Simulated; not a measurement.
# C2H4FNaSn at 2 levels of theory: results, times and hardware

C2H4FNaSn has 9 atoms, and is taken here as neutral and with spin multiplicity 1. A run at the r²SCAN-D4/def2-SVP level (103 basis functions) took 2.0 s, on 2 threads of an Arm Neoverse V2. Every run below took under ten seconds.

Neighbour distances include: Na–Sn 2.94 Å, Sn–C 2.25 Å, Na–C 2.83 to 2.96 Å, C–F 1.37 Å. Single points, run with an electronic-structure code. Each run used 2 threads of an Arm Neoverse V2.

| Method | Basis | Energy (hartree) | Wall time | Notes |
| --- | --- | --- | --- | --- |
| r²SCAN-D4 | def2-SVP (103 functions) | −554.77109 | 2.0 s | no search from other starts; core potential |
| HF | STO-3G (55 functions) | −6298.22492 | 0.40 s |  |

No cost ratio is given, since the runs differ in settings.

The r²SCAN-D4/def2-SVP run was launched with `dft run input.yaml --threads 2 --pin off --max-ram 4350MiB --events-out events.jsonl --progress --plain --runs-dir runs`.

Each time is the wall time of a single run on a host shared with other jobs, which makes it rough. The program was a development build of December 2026, and later builds may differ in speed. Unless noted, its times include a search for a lower state from other starts. The results hold for the settings shown, and need not be converged.
